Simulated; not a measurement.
# How long does r²SCAN take for CH4Br2Si?

CH4Br2Si has 8 atoms, and is taken here as neutral and with spin multiplicity 1. A run at the r²SCAN-D4/def2-SVP level (116 basis functions) took 2.1 s, on 2 threads of an Arm Neoverse V2.

Neighbour distances: Si–Br 2.32 Å, Si–C 1.91 Å, Br–H 1.40 Å, C–H 1.09 Å. No bond of normal length joins CH3BrSi and HBr, which come within 2.67 Å. Single points, run with an electronic-structure code. Each one ran with 2 threads of an Arm Neoverse V2.
- r²SCAN-D4 (def2-SVP, 116 functions; no search from other starts): 2.1 s; energy −5477.50902 hartree
- HF (STO-3G, 54 functions): 0.30 s; energy −5414.66303 hartree

No cost ratio is given, since the runs differ in settings.

The r²SCAN-D4/def2-SVP run was launched with `dft run input.yaml --threads 2 --pin off --max-ram 4350MiB --events-out events.jsonl --progress --plain --runs-dir runs`.

Times are wall-clock times, each measured once on a host shared with other jobs, which makes it rough. The program was a development build of December 2026, and later builds may differ in speed. Unless noted, its times include a search for a lower state from other starts. Results belong to these settings; their convergence is not shown here.
